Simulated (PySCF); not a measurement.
# Timings for C3H6F2N: M06-2X and PBE0

C3H6F2N (SMILES C[N-]CC(F)F) has 12 atoms, and is taken here with a charge of −1 and with spin multiplicity 1. An NMR calculation at the PBE0/pcSseg-1 level (132 basis functions) needed 13 s in PySCF, on 1 thread of an Intel Xeon Platinum 8375C (Ice Lake).

Neighbour distances: C–F 1.36 to 1.38 Å, C–N 1.39 Å, C–C 1.51 Å, C–H 1.10 to 1.15 Å. NMR calculation, run with PySCF 2.14.0 (with in-house routines). Settings: pcSseg-1 (132 functions); density fitting. PBE0 took 13 s on 1 thread of an Intel Xeon Platinum 8375C (Ice Lake). Result: mean C shielding 95.9 ppm, mean H shielding 27.51 ppm, HOMO–LUMO gap 5.25 eV.

The geometry is the same as above. Single point, computed with PySCF 2.14.0 (with in-house routines). Settings: ma-def2-SVP (138 functions); density fitting. M06-2X took 15 s on 1 thread of an Intel Xeon Platinum 8375C (Ice Lake). Result: energy −371.91689 hartree, HOMO–LUMO gap 4.84 eV.

Each time is the wall time of a single run on a shared host, where other jobs can slow it. The results hold for the settings shown, and need not be converged.
